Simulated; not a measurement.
# How long does r²SCAN take for Cs2CaCl4?

The system is a crystal of composition Cs2CaCl4. A relaxation of cell and atoms at the r²SCAN+rVV10 level (7 atoms, 4×4×6 k mesh) took 52 s, on 4 threads of an Arm Neoverse V2. Every run below took under a minute.

Starting cell: 7 atoms, space group P4/mmm, edges of 8.006, 8.006 and 4.373 Å, angles of 90°, 40.05 Å³ per atom. Relaxation of cell and atoms, computed with an electronic-structure code. Settings: plane waves to 500 eV with PAW; a 4×4×6 k mesh; no spin polarisation. r²SCAN+rVV10 took 52 s on 4 threads of an Arm Neoverse V2. Result: relaxed volume 40.04 Å³/atom, gap 3.69 eV.

Starting cell: 7 atoms, space group P4/mmm, edges of 7.568, 7.568 and 4.393 Å, angles of 90°, 35.94 Å³ per atom. Relaxation of cell and atoms, run with an electronic-structure code. Settings: plane waves to 420 eV with PAW; a 4×4×6 k mesh; no spin polarisation. PBEsol took 17 s on 4 threads of an Arm Neoverse V2. Result: relaxed volume 40.05 Å³/atom, gap 3.42 eV.

The r²SCAN+rVV10 run was launched with `dft run input.yaml --threads 4 --pin off --max-ram 4608MiB --backend cpu --events-out ev --progress --plain --runs-dir out`.

Times are wall-clock times, each measured once on a host shared with other jobs, which makes it rough. The times of the program are those of a development build of December 2026. Gaps are read on the k mesh, which can miss the band edges. The results hold for the settings shown, and need not be converged.
